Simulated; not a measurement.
# What PBE and r²SCAN cost for LiYGe

The system is a crystal of composition LiYGe. A relaxation of cell and atoms at the r²SCAN level (9 atoms, 6×6×8 k mesh) needed 3.6 min, on 1 thread of an Arm Neoverse V2. Every run below took under five minutes.

Starting cell: 9 atoms, space group P-62m, edges of 7.085, 7.085 and 4.230 Å, angles of 90°, 90° and 120°, 20.43 Å³ per atom. Relaxations of cell and atoms, computed with an electronic-structure code. Settings: no spin polarisation.

| Method | Basis | k mesh | Relaxed volume (Å³/atom) | Gap (eV) | Wall time | Hardware |
| --- | --- | --- | --- | --- | --- | --- |
| PBE | PAW, 420 eV | 6×6×10 | 20.52 | none | 2.7 min | 1 thread, Arm Neoverse V1 |
| r²SCAN | PAW, 500 eV | 6×6×8 | 20.46 | 0.02 | 3.6 min | 1 thread, Arm Neoverse V2 |

No cost ratio is given, since the runs differ in hardware and settings.

The r²SCAN run was launched with `dft run input.yaml --threads 1 --pin off --max-ram 2560MiB --backend cpu --events-out ev --progress --plain --runs-dir out`.

Times are wall-clock times, each measured once on a host shared with other jobs, which makes it rough. The times of the program are those of a development build of December 2026. Gaps are read on the k mesh, which can miss the band edges. The results hold for the settings shown, and need not be converged.
